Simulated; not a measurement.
Timings for ZrMo2C3: PBE and r²SCAN

The system is a crystal of composition ZrMo2C3. A run at the r²SCAN level (6 atoms, 12×12×4 k mesh) finished in 8.4 s, on 1 thread of an Intel Xeon Gold 6455B (Sapphire Rapids).

Cell: 6 atoms, space group P-3m1, edges of 3.149, 3.149 and 7.790 Å, angles of 90°, 90° and 120°, 11.15 Å³ per atom. Single points with forces and stress, computed with an electronic-structure code. Settings: a 12×12×4 k mesh; no spin polarisation. Each run used 1 thread of an Intel Xeon Gold 6455B (Sapphire Rapids).

Method  Basis        Gap (eV)  Pressure (GPa)  Largest force (eV/Å)  Wall time  Notes
PBE     PAW, 420 eV  none      0.0             0.004                 49 s       also bands on a path, DOS, Bader charges, populations and fields on a grid
r²SCAN  PAW, 500 eV  none      −1.0            0.015                 8.4 s

No ratio is drawn from the two times, since the runs differ in settings.

The r²SCAN run was launched with:
    dft run input.yaml --threads 1 --pin off --max-ram 2560MiB --backend cpu --events-out ev --progress --plain --runs-dir out

Each time is the wall time of a single run on a shared host, where other jobs can slow it. The times of the program are those of a development build of December 2026. The results hold for the settings shown, and need not be converged.
